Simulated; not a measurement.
# Zn8SO7: results and run times by method

The system is a crystal of composition Zn8SO7. A run at the HSE06 level (16 atoms, 4×4×4 k mesh) took 2.9 min, on 8 threads of an Intel Xeon 6975P-C (Granite Rapids). Every run below took under five minutes.

Starting cell: 16 atoms, space group Cm, edges of 6.286, 6.286 and 6.643 Å, angles of 105.3°, 105.3° and 116.2°, 12.75 Å³ per atom. Relaxations of cell and atoms, computed with an electronic-structure code. Settings: a 4×4×4 k mesh; no spin polarisation. Each one ran with 8 threads of an Intel Xeon 6975P-C (Granite Rapids).

| Method | Basis | Relaxed volume (Å³/atom) | Gap (eV) | Wall time |
| --- | --- | --- | --- | --- |
| LDA | PAW (an earlier set), 420 eV | 12.09 | 0.56 | 18 s |
| PBE | PAW (an earlier set), 420 eV | 13.14 | 0.56 | 18 s |
| r²SCAN | PAW (an earlier set), 500 eV | 12.62 | 1.05 | 41 s |

No ratio to PBE is drawn for r²SCAN, since the runs differ in settings.

Another cell: 16 atoms, space group Cm, edges of 6.270, 6.270 and 6.600 Å, angles of 105.3°, 104.9° and 116.8°, 12.55 Å³ per atom. Single point with forces, stress and bands on a path, computed with an electronic-structure code. Settings: plane waves to 420 eV with PAW; a 4×4×4 k mesh; no spin polarisation. HSE06 took 2.9 min on 8 threads of an Intel Xeon 6975P-C (Granite Rapids). Result: gap 2.12 eV, pressure 2.4 GPa, largest force 0.089 eV/Å.

The HSE06 run was launched with `dft run input.yaml --threads 8 --pin off --max-ram 24576MiB --backend cpu --events-out ev --progress --plain --runs-dir out`.

Times are wall-clock times, each measured once on a shared host, where other jobs can slow it. The times of the program are those of a development build of December 2026. Gaps are read on the k mesh, which can miss the band edges. The results hold for the settings shown, and need not be converged.
